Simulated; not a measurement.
# The cost of calculations on C2H8GaP

C2H8GaP has 12 atoms, and is taken here as neutral and with spin multiplicity 3, which need not be its ground state. A run at the PBE0-D4/def2-TZVP level (195 basis functions) finished in 6.5 s, on 4 threads of an Arm Neoverse V2. Every run below took under ten seconds.

Neighbour distances: Ga–P 2.33 Å, Ga–C 1.97 Å, P–H 1.43 Å, C–H 1.10 Å. Single points, run with an electronic-structure code. Settings: def2-TZVP (195 functions); unrestricted; no search from other starts. Each one ran with 4 threads of an Arm Neoverse V2.
- PBE-D4 (started from an earlier run): 3.3 s; energy −2346.57721 hartree
- r²SCAN-D4 (started from an earlier run): 8.0 s; energy −2347.05472 hartree
- PBE0-D4: 6.5 s; energy −2346.65834 hartree

No ratio to PBE-D4 is drawn for r²SCAN-D4 or PBE0-D4, because of different settings or a start from an earlier run.

The PBE0-D4 run was launched with `dft run in.yaml --threads 4 --pin off --events-out ev --progress --plain --max-ram 3916MiB`.

Each time is the wall time of a single run on a shared host, where other jobs can slow it. The program was a development build of December 2026, and later builds may differ in speed. The results hold for the settings shown, and need not be converged.
